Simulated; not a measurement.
# CH3CuOSi: results and run times by method

CH3CuOSi has 7 atoms, and is taken here as neutral and with spin multiplicity 1. A run at the CCSD(T)/def2-TZVPP level (210 basis functions) finished in 65 s, on 4 threads of an Arm Neoverse V1, building on an earlier run. Every run below took under five minutes.

Neighbour distances: Cu–Si 2.32 Å, Cu–C 1.89 Å, C–O 1.13 Å, Si–H 1.50 Å. Single points, run with an electronic-structure code. Settings: no search from other starts; started from an earlier run. Hardware for each run: 4 threads of an Arm Neoverse V1.

| Method | Basis | Energy (hartree) | Correlation energy (hartree) | HOMO–LUMO gap (eV) | Wall time | Notes |
| --- | --- | --- | --- | --- | --- | --- |
| PBE-D4 | def2-TZVP (162 functions) | −2044.70359 | – | 2.36 | 1.3 s |  |
| revPBE-D4 | def2-TZVP (162 functions) | −2045.04377 | – | 2.38 | 1.2 s |  |
| r²SCAN-D4 | def2-TZVP (162 functions) | −2045.11835 | – | 2.66 | 2.9 s |  |
| HF | def2-TZVP (162 functions) | −2042.39062 | – | 9.52 | 1.1 s |  |
| HSE06-D4 | def2-TZVP (162 functions) | −2044.69935 | – | 3.30 | 1.9 s |  |
| LC-ωPBE | def2-TZVP (162 functions) | −2044.83091 | – | 8.96 | 1.6 s |  |
| r²SCANh-D4 | def2-TZVP (162 functions) | −2045.08247 | – | 3.31 | 3.2 s |  |
| MP2 | def2-TZVP (162 functions) | −2043.34411 | −0.95347 | – | 1.4 s | 16 frozen orbitals |
| RPA@PBE | def2-TZVP (162 functions) | −2043.67455 | −1.37848 | – | 2.7 s | 16 frozen orbitals |
| CCSD(T) | def2-TZVPP (210 functions) | −2043.42761 | −1.03565 | – | 65 s | 16 frozen orbitals |

No ratio to PBE-D4/def2-TZVP is drawn for the higher levels, because of different settings or a start from an earlier run.

The CCSD(T)/def2-TZVPP run was launched with `dft run in.yaml --threads 4 --pin off --events-out ev --progress --plain --max-ram 3916MiB`.

Each time is the wall time of a single run on a shared host, where other jobs can slow it. The times of the program are those of a development build of December 2026. Results belong to these settings; their convergence is not shown here.
